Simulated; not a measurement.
# CH3CaP: results and run times by method

CH3CaP has 6 atoms, and is taken here as neutral and with spin multiplicity 1. A run at the r²SCAN-D4/def2-SVP level (71 basis functions) needed 2.5 s, on 1 thread of an Arm Neoverse V1.

Neighbour distances include: Ca–P 3.22 Å, Ca–C 2.26 Å, C–P 1.66 Å, Ca–H 1.76 Å. Single points, run with an electronic-structure code. Hardware for each run: 1 thread of an Arm Neoverse V1.

| Method | Basis | Energy (hartree) | Wall time | Notes |
| --- | --- | --- | --- | --- |
| r²SCAN-D4 | def2-SVP (71 functions) | −1058.45362 | 2.5 s | no search from other starts |
| HF | STO-3G (30 functions) | −1045.84351 | 0.18 s |  |

No cost ratio is given, since the runs differ in settings.

The r²SCAN-D4/def2-SVP run was launched with `dft run input.yaml --threads 1 --pin off --max-ram 2610MiB --events-out events.jsonl --progress --plain --runs-dir runs`.

Times are wall-clock times, each measured once on a host shared with other jobs, which makes it rough. The program was a development build of December 2026, and later builds may differ in speed. Unless noted, its times include a search for a lower state from other starts. The results hold for the settings shown, and need not be converged.
